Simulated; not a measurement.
# The cost of calculations on WFe2Al

The system is a crystal of composition WFe2Al. A relaxation of cell and atoms at the r²SCAN level (4 atoms, 14×14×14 k mesh) finished in 4.3 min, on 1 thread of an Arm Neoverse V1. Every run below took under five minutes.

Starting cell: 4 atoms, space group Fm-3m, edges of 4.142 Å, angles of 60°, 12.56 Å³ per atom. Relaxations of cell and atoms, run with an electronic-structure code. Further output: populations. Settings: a 14×14×14 k mesh; spin-polarised.
- PBE (plane waves to 420 eV with PAW): 28 s on 1 thread of an AMD EPYC 9R45 (Zen 5); relaxed volume 12.54 Å³/atom, no gap, net moment 0.89 μB
- r²SCAN (plane waves to 500 eV with PAW): 4.3 min on 1 thread of an Arm Neoverse V1; relaxed volume 12.31 Å³/atom, no gap, net moment 0.95 μB

No ratio is drawn from the two times, since the runs differ in hardware and settings.

The r²SCAN run was launched with `dft run input.yaml --threads 1 --pin off --max-ram 2560MiB --backend cpu --events-out ev --progress --plain --runs-dir out`.

Times are wall-clock times, each measured once on a shared host, where other jobs can slow it. The times of the program are those of a development build of December 2026. With spin, its times can include a search for a lower state. Some runs may not have reached the lowest state. The results hold for the settings shown, and need not be converged.
